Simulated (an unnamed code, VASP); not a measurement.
# Timings for B9N9: PBE, HSE06 and more

The system is a supercell of composition B9N9. A run at the HSE06 level (18 atoms, 9×9×1 k mesh) finished in 52 s in the unnamed code, on 4 threads of an AMD EPYC 7R43 (Zen 3).

Cell: 18 atoms, edges of 2.563, 2.563 and 18.831 Å, angles of 90°, 90° and 120°, 5.95 Å³ per atom. Single points with fields on a grid, computed with the unnamed code. Settings: plane waves to 420 eV with PAW (an earlier set); no spin polarisation. Hardware for each run: 4 threads of an AMD EPYC 7R43 (Zen 3).

| Method | k mesh | Gap (eV) | Wall time | Notes |
| --- | --- | --- | --- | --- |
| PBE-D3(BJ) | 12×12×2 | 4.46 | 12 s | also forces |
| HSE06 | 9×9×1 | 5.95 | 52 s |  |

No ratio is drawn from the two times, since the runs differ in settings.

Another structure of this composition: 18 atoms, edges of 2.550, 2.550 and 18.737 Å, angles of 90°, 90° and 120°, 5.86 Å³ per atom. Single point with forces and stress, run with VASP 6.6.1. Settings: plane waves to 580 eV with PAW (B, N); a 15×15×2 k mesh; no spin polarisation; r²SCAN+rVV10. Result: gap 5.01 eV, pressure 1.5 GPa.

The HSE06 run was launched with `dft run input.yaml --threads 4 --pin off --max-ram 10240MiB --backend cpu --events-out ev --progress --plain --runs-dir out`.

Each time is the wall time of a single run on a host shared with other jobs, which makes it rough. The times of the unnamed code are those of a development build of December 2026. Gaps lie between the cell's highest filled and lowest empty level on the k mesh. The results hold for the settings shown, and need not be converged.
